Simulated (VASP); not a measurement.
# Timings for Cm: PBE and r²SCAN

The system is a crystal of composition Cm. A run at the r²SCAN level (1 atom, 14×14×14 k mesh) finished in 10 min in VASP, with 1 MPI rank on an AMD EPYC (Zen 5).

Cell: 1 atom, space group Im-3m, edges of 3.469 Å, angles of 109.5°, 32.15 Å³ per atom. Single points with populations, run with VASP 6.6.1. Settings: spin-polarised.
- PBE (plane waves to 500 eV with PAW (Cm); 16×16×16 mesh; also fields on a grid): 3.0 min with 1 MPI rank on an Intel Xeon; no gap, pressure −1.1 GPa, net moment 7.48 μB
- r²SCAN (plane waves to 800 eV with PAW (Cm); 14×14×14 mesh): 10 min with 1 MPI rank on an AMD EPYC (Zen 5); no gap, pressure −0.7 GPa, net moment 7.71 μB

No cost ratio is given, since the runs differ in hardware and settings. The time of r²SCAN includes a first step with PBE, which took 3.0 min.

Each step of the r²SCAN run was launched with `mpirun -np 1 vasp_std > vasp.out`.

Times are wall-clock times, each measured once on a shared host, where other jobs can slow it. Some runs may not have reached the lowest state. Results belong to these settings; their convergence is not shown here.
